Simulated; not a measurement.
C5H5B2N: results and run times by method

C5H5B2N (SMILES BC1=CC=C(C#N)B1) has 13 atoms, and is taken here as neutral and with spin multiplicity 1. A run at the CCSD(T)/def2-SVP level (137 basis functions) needed 89 s, on 2 threads of an AMD EPYC (Zen 3). Every run below took under five minutes.

Neighbour distances include: C–N 1.16 Å, C–C 1.36 to 1.49 Å, B–C 1.54 to 1.61 Å, C–H 1.09 to 1.10 Å. Single points, computed with an electronic-structure code. Each run used 2 threads of an AMD EPYC (Zen 3).

Method   Basis                       Energy (hartree)  Correlation energy (hartree)  Wall time  Notes
MP2      def2-TZVPP (318 functions)  −297.23653        −1.13220                      45 s       8 frozen orbitals
CCSD(T)  def2-SVP (137 functions)    −296.80861        −1.03206                      89 s       8 frozen orbitals

No cost ratio is given, since the runs differ in settings.

Another geometry was used too. Neighbour distances include: C–N 1.15 Å, C–C 1.35 to 1.46 Å, B–C 1.54 to 1.59 Å, C–H 1.08 Å. Single point, computed with an electronic-structure code. Settings: def2-SVP (137 functions); no search from other starts. r²SCAN-D4 took 7.2 s on 2 threads of an AMD EPYC (Zen 3). Result: energy −297.48729 hartree, HOMO–LUMO gap 1.81 eV.

The CCSD(T)/def2-SVP run was launched with:
    dft run input.yaml --threads 2 --pin off --max-ram 5220MiB --events-out events.jsonl --progress --plain --runs-dir runs

Each time is the wall time of a single run on a host shared with other jobs, which makes it rough. The times of the program are those of a development build of December 2026. Unless noted, its times include a search for a lower state from other starts. Results belong to these settings; their convergence is not shown here.
